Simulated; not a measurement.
# C5H5NOS: results and run times by method

C5H5NOS (SMILES Nc1ccc(C=O)s1) has 13 atoms, and is taken here as neutral and with spin multiplicity 1. A run at the CCSD(T)/def2-SVP level (141 basis functions) took 34 s, on 4 threads of an Arm Neoverse V1. Every run below took under a minute.

Neighbour distances include: C–S 1.75 to 1.76 Å, C–O 1.23 Å, C–N 1.37 Å, C–C 1.39 to 1.45 Å. Single points, computed with an electronic-structure code. Each run used 4 threads of an Arm Neoverse V1.
- MP2 (def2-TZVPP, 329 functions; 12 frozen orbitals): 12 s; energy −720.60021 hartree, correlation energy −1.39916 hartree
- CCSD(T) (def2-SVP, 141 functions; 12 frozen orbitals): 34 s; energy −719.91168 hartree, correlation energy −1.21865 hartree

No cost ratio is given, since the runs differ in settings.

Another geometry was used too. Neighbour distances include: C–S 1.73 to 1.75 Å, C–O 1.21 Å, C–N 1.36 Å, C–C 1.38 to 1.43 Å. Single point, computed with an electronic-structure code. Settings: def2-SVP (141 functions); no search from other starts. r²SCAN-D4 took 2.4 s on 4 threads of an Arm Neoverse V1. Result: energy −721.13249 hartree.

The CCSD(T)/def2-SVP run was launched with `dft run input.yaml --threads 4 --pin off --max-ram 7830MiB --events-out events.jsonl --progress --plain --runs-dir runs`.

Each time is the wall time of a single run on a host shared with other jobs, which makes it rough. The program was a development build of December 2026, and later builds may differ in speed. Unless noted, its times include a search for a lower state from other starts. The results hold for the settings shown, and need not be converged.
